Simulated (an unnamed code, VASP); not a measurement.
# How long does r²SCANh take for AlSi16C16?

The system is a supercell of composition AlSi16C16. A run at the r²SCANh level (33 atoms, 1×1×1 k mesh) took 2.8 min in VASP, on one NVIDIA H100 GPU and 1 MPI rank on an AMD EPYC 7R13 (Zen 3).

Cell: 33 atoms, edges of 6.188, 6.188 and 10.129 Å, angles of 90°, 90° and 120°, 10.18 Å³ per atom. Single point with forces, stress, populations and fields on a grid, run with VASP 6.6.1. Settings: plane waves to 580 eV with PAW (Al, C, Si); a 1×1×1 k mesh; spin-polarised; total moment held. r²SCANh (PRECFOCK = Fast) took 2.8 min on one NVIDIA H100 GPU and 1 MPI rank on an AMD EPYC 7R13 (Zen 3). Result: pressure 6.3 GPa, largest force 0.223 eV/Å, net moment 1.00 μB.

The time of r²SCANh includes a first step with PBE, which took 37 s.

Starting cell: 33 atoms, edges of 6.188, 6.188 and 10.129 Å, angles of 90°, 90° and 120°, 10.18 Å³ per atom. Its atoms' positions may differ from those above. Relaxation of the atoms, run with the unnamed code. Settings: plane waves to 420 eV with PAW (an earlier set); a 1×1×1 k mesh; spin-polarised; total moment held. PBE result: gap 0.60 eV, net moment 1.00 μB.

Each step of the r²SCANh run was launched with `mpirun -np 1 vasp_gam > vasp.out`.

Times are wall-clock times, each measured once on a host shared with other jobs, which makes it rough. Other jobs may have used the GPU too. Gaps lie between the cell's highest filled and lowest empty level on the k mesh. The 1×1×1 mesh is coarse, and a denser one would cost more. Results belong to these settings; their convergence is not shown here.
